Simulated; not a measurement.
# C2H8AlInO3 at 10 levels of theory: results, times and hardware

C2H8AlInO3 has 15 atoms, and is taken here as neutral and with spin multiplicity 1. A run at the CCSD(T)/def2-TZVPP level finished in 5.4 min, on 8 threads of an Intel Xeon 6975P-C (Granite Rapids). Every run below took under ten minutes.

Neighbour distances include: In–Al 2.93 Å, In–O 2.10 to 2.49 Å, In–C 2.15 Å, Al–O 1.67 to 1.75 Å. Single points, run with an electronic-structure code. Settings: def2-TZVPP; core potential.

| Method | Energy (hartree) | Dipole (D) | Wall time | Hardware | Notes |
| --- | --- | --- | --- | --- | --- |
| LDA | −735.86166 | 1.73 | 2.8 s | 8 threads, Intel Xeon Platinum 8259CL (Cascade Lake) | also forces |
| PBE-D4 | −739.12481 | 1.68 | 3.5 s | 8 threads, Intel Xeon Platinum 8259CL (Cascade Lake) | also forces |
| B97M-V | −739.47950 | 1.70 | 11 s | 8 threads, Intel Xeon Platinum 8259CL (Cascade Lake) | also forces |
| r²SCAN-D4 | −739.49848 | 1.73 | 5.2 s | 8 threads, Intel Xeon Platinum 8259CL (Cascade Lake) | also forces |
| B3LYP-D4 | −739.72084 | 1.73 | 6.7 s | 8 threads, Intel Xeon Platinum 8259CL (Cascade Lake) | also forces |
| PBE0-D4 | −739.15539 | 1.72 | 6.6 s | 8 threads, Intel Xeon Platinum 8259CL (Cascade Lake) | also forces |
| ωB97M-V | −739.42846 | 1.76 | 15 s | 8 threads, Intel Xeon Platinum 8259CL (Cascade Lake) | also forces |
| PBE-QIDH | −738.82205 | – | 8.6 s | 8 threads, Intel Xeon Platinum 8259CL (Cascade Lake) |  |
| MP2 | −737.90010 | – | 7.4 s | 8 threads, Intel Xeon Platinum 8259CL (Cascade Lake) |  |
| CCSD(T) | −737.97486 | – | 5.4 min | 8 threads, Intel Xeon 6975P-C (Granite Rapids) |  |

At the same numerical settings on the same kind of machine, r²SCAN-D4 took about 1.5 times as long as PBE-D4, and ωB97M-V about 4.3 times. No ratio to PBE-D4 is drawn for PBE-QIDH, MP2 or CCSD(T), since the runs differ in hardware or settings.

The CCSD(T) run was launched with `dft run input.yaml --threads 8 --pin off --max-ram 18432MiB --backend cpu --events-out ev --progress --plain --runs-dir out`.

Each time is the wall time of a single run on a shared host, where other jobs can slow it. The program was a development build of December 2026, and later builds may differ in speed. Unless noted, its times include a search for a lower state from other starts. The results hold for the settings shown, and need not be converged.
